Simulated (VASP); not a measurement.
# Al2NF3: results and run times by method

The system is a crystal of composition Al2NF3. A run at the r²SCAN level (6 atoms, 10×10×10 k mesh) finished in 35 min in VASP, with 1 MPI rank on an Intel Xeon.

Cell: 6 atoms, space group Cmmm, edges of 4.734, 4.734 and 3.583 Å, angles of 90°, 90° and 115.4°, 12.08 Å³ per atom. Single points with forces, stress and populations, computed with VASP 6.6.1. Settings: a 10×10×10 k mesh; spin-polarised.

| Method | Basis | Gap (eV) | Pressure (GPa) | Largest force (eV/Å) | Net moment (μB) | Wall time | Hardware | Notes |
| --- | --- | --- | --- | --- | --- | --- | --- | --- |
| PBE | PAW (Al, F, N), 600 eV | none | −0.3 | 0.009 | 2.03 | 2.2 min | 4 MPI ranks, Intel Xeon 6975P-C (Granite Rapids) |  |
| r²SCAN | PAW (Al, F, N), 660 eV | none | −2.5 | 0.035 | 2.09 | 35 min | 1 MPI rank, Intel Xeon | also fields on a grid |

No cost ratio is given, since the runs differ in hardware and settings. The time of r²SCAN includes a first step with PBE, which took 12 min.

Each step of the r²SCAN run was launched with `mpirun -np 1 vasp_std > vasp.out`.

Each time is the wall time of a single run on a shared host, where other jobs can slow it. The results hold for the settings shown, and need not be converged.
